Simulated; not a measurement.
# The cost of calculations on CH4OSi2

CH4OSi2 has 8 atoms, and is taken here as neutral and with spin multiplicity 1. A run at the CCSD(T)/def2-TZVPP level (202 basis functions) needed 76 s, on 2 threads of an Arm Neoverse V1. Every run below took under five minutes.

Neighbour distances: Si–Si 2.38 Å, C–O 1.13 Å, Si–H 1.49 to 1.52 Å. No bond of normal length joins CO and Si2H4, which come within 2.46 Å. Single points, run with an electronic-structure code. Settings: def2-TZVPP (202 functions). Each one ran with 2 threads of an Arm Neoverse V1.
- PBE-D4: 2.6 s; energy −694.25867 hartree
- r²SCAN-D4: 6.0 s; energy −694.56502 hartree
- B3LYP-D4: 3.6 s; energy −694.74551 hartree
- PBE0-D4: 4.3 s; energy −694.31200 hartree, HOMO–LUMO gap 4.00 eV
- ωB97M-V: 13 s; energy −694.61047 hartree
- CCSD(T) (12 frozen orbitals): 76 s; energy −693.58494 hartree, correlation energy −0.66630 hartree

On like hardware and at like settings, r²SCAN-D4 took about 2.3 times as long as PBE-D4, ωB97M-V about 4.9 times and CCSD(T) about 30 times.

The CCSD(T) run was launched with `dft run in.yaml --threads 2 --pin off --events-out ev --progress --plain --max-ram 4352MiB`.

Each time is the wall time of a single run on a host shared with other jobs, which makes it rough. The program was a development build of December 2026, and later builds may differ in speed. Unless noted, its times include a search for a lower state from other starts. The results hold for the settings shown, and need not be converged.
